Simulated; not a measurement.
# The cost of calculations on GaAlSiH5OF

GaAlSiH5OF has 10 atoms, and is taken here as neutral and with spin multiplicity 1. A run at the r²SCAN-D4/def2-SVP level (121 basis functions) needed 3.0 s, on 2 threads of an Intel Xeon Platinum 8375C (Ice Lake).

Neighbour distances include: Ga–Si 2.81 Å, Ga–F 1.80 Å, Si–O 1.54 Å, Al–O 1.83 Å. Single points, run with an electronic-structure code. Hardware for each run: 2 threads of an Intel Xeon Platinum 8375C (Ice Lake).

| Method | Basis | Energy (hartree) | HOMO–LUMO gap (eV) | Wall time | Notes |
| --- | --- | --- | --- | --- | --- |
| r²SCAN-D4 | def2-SVP (121 functions) | −2634.21822 | 2.32 | 3.0 s | no search from other starts |
| HF | STO-3G (51 functions) | −2600.20414 | – | 0.93 s |  |

No cost ratio is given, since the runs differ in settings.

The r²SCAN-D4/def2-SVP run was launched with `dft run input.yaml --threads 2 --pin off --max-ram 4350MiB --events-out events.jsonl --progress --plain --runs-dir runs`.

Times are wall-clock times, each measured once on a host shared with other jobs, which makes it rough. The times of the program are those of a development build of December 2026. Unless noted, its times include a search for a lower state from other starts. Results belong to these settings; their convergence is not shown here.
